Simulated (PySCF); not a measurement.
# How long does PBE0 take for C4H2BF3O2?

C4H2BF3O2 (SMILES OB(O)C#CC(F)=C(F)F) has 12 atoms, and is taken here as neutral and with spin multiplicity 1. An NMR calculation at the PBE0/pcSseg-1 level (180 basis functions) finished in 43 s in PySCF, on 1 thread of an Arm Neoverse N1.

Neighbour distances include: C–F 1.30 to 1.34 Å, B–O 1.35 to 1.36 Å, C–C 1.22 to 1.41 Å, B–C 1.55 Å. NMR calculations, computed with PySCF 2.14.0 (with in-house routines). Settings: pcSseg-1 (180 functions); density fitting. Hardware for each run: 1 thread of an Arm Neoverse N1.

| Method | Mean C shielding (ppm) | Mean H shielding (ppm) | HOMO–LUMO gap (eV) | Wall time | Notes |
| --- | --- | --- | --- | --- | --- |
| PBE0 | 61.5 | 26.10 | 5.84 | 43 s | continuum solvent, methanol |
| ωB97X-D | 62.1 | 27.22 | 9.41 | 52 s |  |

No cost ratio is given, since the runs differ in settings.

Each time is the wall time of a single run on a shared host, where other jobs can slow it. Results belong to these settings; their convergence is not shown here.
